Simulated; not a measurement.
# AlGeH6OF: results and run times by method

AlGeH6OF has 10 atoms, and is taken here as neutral and with spin multiplicity 1. A geometry optimisation at the BHLYP-D4/def2-SVP level (108 basis functions) took 33 s, on 2 threads of an Arm Neoverse V2. Every run below took under a minute.

Neighbour distances at the start include: Ge–O 1.77 Å, Al–O 1.69 Å, Ge–H 1.52 to 1.54 Å, Al–H 1.57 Å. No bond of normal length joins AlGeH5O and HF, which come within 2.20 Å. Geometry optimisation, computed with an electronic-structure code. Settings: def2-SVP (108 functions). BHLYP-D4 took 33 s on 2 threads of an Arm Neoverse V2. Result: energy −2497.59682 hartree, dipole 3.11 D.

Neighbour distances at the start include: Ge–O 1.79 Å, Al–O 1.72 Å, Ge–H 1.54 to 1.56 Å, Al–H 1.60 Å. No bond of normal length joins AlGeH5O and HF, which come within 2.20 Å. Geometry optimisation, computed with an electronic-structure code. Settings: def2-SVP (108 functions). PBE-D4 took 13 s on 4 threads of an Arm Neoverse V1. Result: energy −2497.03941 hartree, dipole 2.88 D.

The BHLYP-D4 run was launched with `dft run input.yaml --threads 2 --pin off --max-ram 3072MiB --backend cpu --events-out ev --progress --plain --runs-dir out`.

Times are wall-clock times, each measured once on a host shared with other jobs, which makes it rough. The times of the program are those of a development build of December 2026. Unless noted, its times include a search for a lower state from other starts. Results belong to these settings; their convergence is not shown here.
